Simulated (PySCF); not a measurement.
# C12H24O2Si at 2 levels of theory: results, times and hardware

C12H24O2Si (SMILES C=C[Si](C=C)(OC(C)(C)C)OC(C)(C)C) has 39 atoms, and is taken here as neutral and with spin multiplicity 1. An NMR calculation at the PBE0/pcSseg-1 level (382 basis functions) needed 1.9 min in PySCF, on 2 threads of an Intel Xeon 6975P-C (Granite Rapids). Every run below took under five minutes.

Neighbour distances include: Si–O 1.65 to 1.67 Å, Si–C 1.86 to 1.87 Å, C–O 1.42 Å, C–C 1.34 to 1.53 Å. NMR calculations, computed with PySCF 2.14.0 (with in-house routines). Settings: pcSseg-1 (382 functions); density fitting. Each run used 2 threads of an Intel Xeon 6975P-C (Granite Rapids).

| Method | Mean C shielding (ppm) | Mean H shielding (ppm) | HOMO–LUMO gap (eV) | Wall time | Notes |
| --- | --- | --- | --- | --- | --- |
| PBE0 | 107.2 | 28.67 | 7.12 | 1.9 min | also fields on a grid |
| ωB97X-D | 107.1 | 28.80 | 10.79 | 1.9 min |  |

No ratio is drawn from the two times, since the runs differ in settings.

Times are wall-clock times, each measured once on a shared host, where other jobs can slow it. The results hold for the settings shown, and need not be converged.
